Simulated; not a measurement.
# The cost of calculations on V2WRe

The system is a crystal of composition V2WRe. A relaxation of cell and atoms at the r²SCAN level (4 atoms, 14×14×14 k mesh) needed 1.8 min, on 1 thread of an Arm Neoverse V1. Every run below took under five minutes.

Starting cell: 4 atoms, space group Fm-3m, edges of 4.309 Å, angles of 60°, 14.14 Å³ per atom. Relaxations of cell and atoms, run with an electronic-structure code. Settings: a 14×14×14 k mesh; no spin polarisation.
- PBE (plane waves to 420 eV with PAW): 17 s on 1 thread of an AMD EPYC 9R45 (Zen 5); relaxed volume 14.28 Å³/atom, no gap
- r²SCAN (plane waves to 500 eV with PAW): 1.8 min on 1 thread of an Arm Neoverse V1; relaxed volume 14.07 Å³/atom, no gap

No cost ratio is given, since the runs differ in hardware and settings.

The r²SCAN run was launched with `dft run input.yaml --threads 1 --pin off --max-ram 2560MiB --backend cpu --events-out ev --progress --plain --runs-dir out`.

Each time is the wall time of a single run on a host shared with other jobs, which makes it rough. The program was a development build of December 2026, and later builds may differ in speed. The results hold for the settings shown, and need not be converged.
